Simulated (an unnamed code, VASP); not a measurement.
# How long does HSE06 take for ZrTi2O?

The system is a crystal of composition ZrTi2O. A run at the HSE06 level (8 atoms, 3×3×2 k mesh) needed 27 min in VASP, with 4 MPI ranks on an AMD EPYC 7R13 (Zen 3).

Starting cell: 4 atoms, space group Cmmm, edges of 4.806, 4.806 and 3.025 Å, angles of 90°, 90° and 122°, 14.81 Å³ per atom. Relaxations of cell and atoms, run with the unnamed code. Settings: a 12×12×16 k mesh; no spin polarisation.

| Method | Basis | Relaxed volume (Å³/atom) | Gap (eV) |
| --- | --- | --- | --- |
| PBE | PAW, 420 eV | 14.95 | none |
| r²SCAN | PAW, 500 eV | 14.80 | none |

Another cell: 8 atoms, space group Cmmm, edges of 4.809, 4.809 and 6.199 Å, angles of 90°, 90° and 118.6°, 15.73 Å³ per atom. Single point with forces and stress, run with VASP 6.6.1. Settings: plane waves to 520 eV with PAW (O, Ti_sv, Zr_sv); a 3×3×2 k mesh; no spin polarisation. HSE06 took 27 min with 4 MPI ranks on an AMD EPYC 7R13 (Zen 3). Result: no gap, pressure 15.1 GPa, largest force 3.850 eV/Å.

The forces show that the atoms are well away from equilibrium. The time of HSE06 includes a first step with PBE, which took 20 s.

Each step of the HSE06 run was launched with `mpirun -np 4 vasp_std > vasp.out`.

Times are wall-clock times, each measured once on a shared host, where other jobs can slow it. The 3×3×2 mesh is coarse, and a denser one would cost more. Results belong to these settings; their convergence is not shown here.
